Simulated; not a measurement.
# C4H4F2N2 at 2 levels of theory: results, times and hardware

C4H4F2N2 (SMILES Cn1ncc(F)c1F) has 12 atoms, and is taken here as neutral and with spin multiplicity 1. A run at the r²SCAN-D4/def2-SVP level (132 basis functions) needed 1.5 s, on 4 threads of an Arm Neoverse V1.

Neighbour distances include: C–F 1.33 to 1.34 Å, N–N 1.33 Å, C–N 1.32 to 1.44 Å, C–C 1.38 to 1.40 Å. Single points, run with an electronic-structure code. Each one ran with 4 threads of an Arm Neoverse V1.

| Method | Basis | Energy (hartree) | Wall time | Notes |
| --- | --- | --- | --- | --- |
| r²SCAN-D4 | def2-SVP (132 functions) | −463.39036 | 1.5 s | no search from other starts |
| HF | STO-3G (44 functions) | −455.46044 | 0.16 s |  |

No cost ratio is given, since the runs differ in settings.

The r²SCAN-D4/def2-SVP run was launched with `dft run input.yaml --threads 4 --pin off --max-ram 7830MiB --events-out events.jsonl --progress --plain --runs-dir runs`.

Each time is the wall time of a single run on a shared host, where other jobs can slow it. The times of the program are those of a development build of December 2026. Unless noted, its times include a search for a lower state from other starts. Results belong to these settings; their convergence is not shown here.
